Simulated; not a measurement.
# What PBE and CCSD(T) cost for C2H4BS

C2H4BS has 8 atoms, and is taken here with a charge of −1 and with spin multiplicity 1. A run at the CCSD(T)/def2-TZVPPD level (230 basis functions) took 1.8 min, on 2 threads of an Arm Neoverse V2. Every run below took under five minutes.

Neighbour distances include: B–S 1.96 Å, C–C 1.21 Å, B–C 1.57 Å, S–H 1.34 Å. Single points, run with an electronic-structure code. Settings: def2-TZVPPD (230 functions). Each run used 2 threads of an Arm Neoverse V2.

| Method | Energy (hartree) | Correlation energy (hartree) | HOMO–LUMO gap (eV) | Wall time | Notes |
| --- | --- | --- | --- | --- | --- |
| PBE-D4 | −501.40879 | – | – | 3.0 s |  |
| r²SCAN-D4 | −501.62992 | – | – | 6.0 s |  |
| B3LYP-D4 | −501.76518 | – | – | 4.4 s |  |
| PBE0-D4 | −501.45246 | – | 5.04 | 4.1 s |  |
| ωB97M-V | −501.65165 | – | – | 13 s |  |
| CCSD(T) | −501.01053 | −0.69122 | – | 1.8 min | 8 frozen orbitals |

On like hardware and at like settings, r²SCAN-D4 took about 2.0 times as long as PBE-D4, ωB97M-V about 4.2 times and CCSD(T) about 36 times.

The CCSD(T) run was launched with `dft run in.yaml --threads 2 --pin off --events-out ev --progress --plain --max-ram 4352MiB`.

Each time is the wall time of a single run on a shared host, where other jobs can slow it. The program was a development build of December 2026, and later builds may differ in speed. Unless noted, its times include a search for a lower state from other starts. The results hold for the settings shown, and need not be converged.
